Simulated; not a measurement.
How long does CCSD(T) take for C5H15OSn?

C5H15OSn has 22 atoms, and is taken here as neutral and with spin multiplicity 2. A run at the CCSD(T)/def2-TZVPP level (446 basis functions) needed 2.0 min, on one NVIDIA H100 GPU and 11 threads of an AMD EPYC 7R13 (Zen 3).

Neighbour distances: Sn–C 2.14 to 2.15 Å, C–O 1.36 Å, C–H 1.09 to 1.11 Å. No bond of normal length joins C4H12Sn and CH3O, which come within 2.56 Å. The geometry need not be a minimum. Single points, run with an electronic-structure code. Settings: unrestricted; core potential. Each run used one NVIDIA H100 GPU and 11 threads of an AMD EPYC 7R13 (Zen 3).

Method     Basis                       Energy (hartree)  Correlation energy (hartree)  Wall time  Notes
LDA        def2-TZVPP (446 functions)  −486.29158        –                             7.5 s
PBE-D4     def2-TZVPP (446 functions)  −488.75068        –                             6.5 s
B97M-V     def2-TZVPP (446 functions)  −489.09862        –                             11 s
r²SCAN-D4  def2-TZVPP (446 functions)  −489.03639        –                             12 s
B3LYP-D4   def2-TZVPP (446 functions)  −489.23360        –                             9.0 s
PBE0-D4    def2-TZVPP (446 functions)  −488.80159        –                             7.0 s
ωB97M-V    def2-TZVPP (446 functions)  −488.90866        –                             9.5 s
PBE-QIDH   def2-TZVPP (446 functions)  −488.55608        –                             12 s       10 frozen orbitals
MP2        def2-QZVPP (874 functions)  −488.07658        −1.72519                      19 s       10 frozen orbitals
RPA@PBE    def2-TZVPP (446 functions)  −488.62023        −2.37495                      20 s       10 frozen orbitals
CCSD(T)    def2-TZVPP (446 functions)  −487.90541        −1.56884                      2.0 min    10 frozen orbitals

No ratio to PBE-D4/def2-TZVPP is drawn for the higher levels, because of different settings or searches for a lower state.

The CCSD(T)/def2-TZVPP run was launched with:
    dft run in.yaml --threads 11 --pin off --events-out ev --progress --plain --max-ram 174080MiB --backend cuda --devices 0, --max-vram 75GiB

Times are wall-clock times, each measured once on a shared host, where other jobs can slow it. The times of the program are those of a development build of December 2026. Unless noted, its times include a search for a lower state from other starts. Results belong to these settings; their convergence is not shown here.
